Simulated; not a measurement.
# C3H5FGeO3 at 3 levels of theory: results, times and hardware

C3H5FGeO3 (SMILES O=C1OC[C](F)([GeH3])O1) has 13 atoms, and is taken here as neutral and with spin multiplicity 1. A run at the CCSD(T)/def2-SVP level (155 basis functions) took 2.0 min, on 2 threads of an Arm Neoverse V1. Every run below took under five minutes.

Neighbour distances include: Ge–C 2.00 Å, C–F 1.39 Å, C–O 1.18 to 1.42 Å, C–C 1.53 Å. Single points, run with an electronic-structure code. Hardware for each run: 2 threads of an Arm Neoverse V1.

| Method | Basis | Energy (hartree) | Correlation energy (hartree) | Wall time | Notes |
| --- | --- | --- | --- | --- | --- |
| MP2 | def2-TZVPP (335 functions) | −2517.76134 | −1.66929 | 21 s | 16 frozen orbitals |
| CCSD(T) | def2-SVP (155 functions) | −2516.71423 | −1.41790 | 2.0 min | 16 frozen orbitals |

No ratio is drawn from the two times, since the runs differ in settings.

Another geometry was used too. Neighbour distances include: Ge–C 1.99 Å, C–F 1.39 Å, C–O 1.18 to 1.41 Å, C–C 1.53 Å. Single point, computed with an electronic-structure code. Settings: def2-SVP (155 functions); no search from other starts. r²SCAN-D4 took 4.5 s on 2 threads of an Arm Neoverse V1. Result: energy −2519.02599 hartree, HOMO–LUMO gap 7.12 eV.

The CCSD(T)/def2-SVP run was launched with `dft run input.yaml --threads 2 --pin off --max-ram 5220MiB --events-out events.jsonl --progress --plain --runs-dir runs`.

Times are wall-clock times, each measured once on a host shared with other jobs, which makes it rough. The program was a development build of December 2026, and later builds may differ in speed. Unless noted, its times include a search for a lower state from other starts. The results hold for the settings shown, and need not be converged.
